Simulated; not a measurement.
How long does CCSD(T) take for Mo2O6?

Mo2O6 has 8 atoms, and is taken here as neutral and with spin multiplicity 1. A run at the CCSD(T)/def2-SVP level (146 basis functions) took 2.6 min, on 4 threads of an Arm Neoverse V1, building on an earlier run.

Neighbour distances: Mo–Mo 2.73 Å, Mo–O 1.67 to 1.92 Å, O–O 1.43 Å. Single points, computed with an electronic-structure code. Settings: no search from other starts; core potential; started from an earlier run. Hardware for each run: 4 threads of an Arm Neoverse V1.

Method      Basis                      Energy (hartree)  Correlation energy (hartree)  HOMO–LUMO gap (eV)  Dipole (D)  Wall time  Notes
PBE-D4      def2-TZVP (266 functions)  −587.79263        –                             1.59                4.20        7.0 s      also forces
r²SCAN-D4   def2-TZVP (266 functions)  −588.00691        –                             1.89                –           11 s
PBE0-D4     def2-TZVP (266 functions)  −587.59570        –                             3.45                –           13 s
r²SCAN0-D4  def2-TZVP (266 functions)  −587.74286        –                             3.64                –           15 s
ωB97X-V     def2-TZVP (266 functions)  −587.81976        –                             7.44                –           23 s
CCSD(T)     def2-SVP (146 functions)   −585.73936        −2.02493                      –                   –           2.6 min    6 frozen orbitals

No ratio to PBE-D4/def2-TZVP is drawn for the higher levels, since the runs differ in settings.

The CCSD(T)/def2-SVP run was launched with:
    dft run in.yaml --threads 4 --pin off --events-out ev --progress --plain --max-ram 4787MiB

Each time is the wall time of a single run on a shared host, where other jobs can slow it. The times of the program are those of a development build of December 2026. Results belong to these settings; their convergence is not shown here.
